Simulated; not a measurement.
# Timings for CHGaGeO: HF and r²SCAN

CHGaGeO (SMILES [Ga][O][CH][Ge]) has 5 atoms, and is taken here as neutral and with spin multiplicity 3, which need not be its ground state. A run at the r²SCAN-D4/def2-SVP level (97 basis functions) finished in 2.7 s, on 2 threads of an Arm Neoverse V2. Every run below took under a minute.

Neighbour distances: Ga–O 1.77 Å, Ge–C 1.95 Å, C–O 1.34 Å, C–H 1.10 Å. Single points, computed with an electronic-structure code. Settings: unrestricted. Each run used 2 threads of an Arm Neoverse V2.
- r²SCAN-D4 (def2-SVP, 97 functions; no search from other starts): 2.7 s; energy −4115.05759 hartree
- HF (STO-3G, 47 functions): 14 s; energy −4064.47698 hartree

No cost ratio is given, since the runs differ in settings. ⟨S²⟩ of the unrestricted determinant reaches 3.18, against 2.00 for a pure spin state.

The r²SCAN-D4/def2-SVP run was launched with `dft run input.yaml --threads 2 --pin off --max-ram 4350MiB --events-out events.jsonl --progress --plain --runs-dir runs`.

Each time is the wall time of a single run on a shared host, where other jobs can slow it. The program was a development build of December 2026, and later builds may differ in speed. Unless noted, its times include a search for a lower state from other starts. Results belong to these settings; their convergence is not shown here.
